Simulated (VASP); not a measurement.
How long does r²SCAN take for LiAuAl?

The system is a crystal of composition LiAuAl. A run at the r²SCAN level (6 atoms, 4×4×3 k mesh) finished in 2.9 min in VASP, with 1 MPI rank on an Intel Xeon Platinum 8259CL (Cascade Lake). Every run below took under five minutes.

Cell: 6 atoms, space group P6_3/mmc, edges of 4.368, 4.368 and 5.540 Å, angles of 90°, 90° and 120°, 15.25 Å³ per atom. Single points with forces and stress, computed with VASP 6.6.1. Settings: plane waves to 520 eV with PAW (Al, Au, Li_sv); no spin polarisation. Each one ran with 1 MPI rank on an Intel Xeon Platinum 8259CL (Cascade Lake).

Method  k mesh  Gap (eV)  Wall time  Notes
PBEsol  3×3×2   none      26 s
r²SCAN  4×4×3   none      2.9 min    also fields on a grid

No ratio is drawn from the two times, since the runs differ in settings. The time of r²SCAN includes a first step with PBE, which took 29 s.

Each step of the r²SCAN run was launched with:
    mpirun -np 1 vasp_std > vasp.out

Each time is the wall time of a single run on a shared host, where other jobs can slow it. The 3×3×2 mesh is coarse, and a denser one would cost more. Results belong to these settings; their convergence is not shown here.
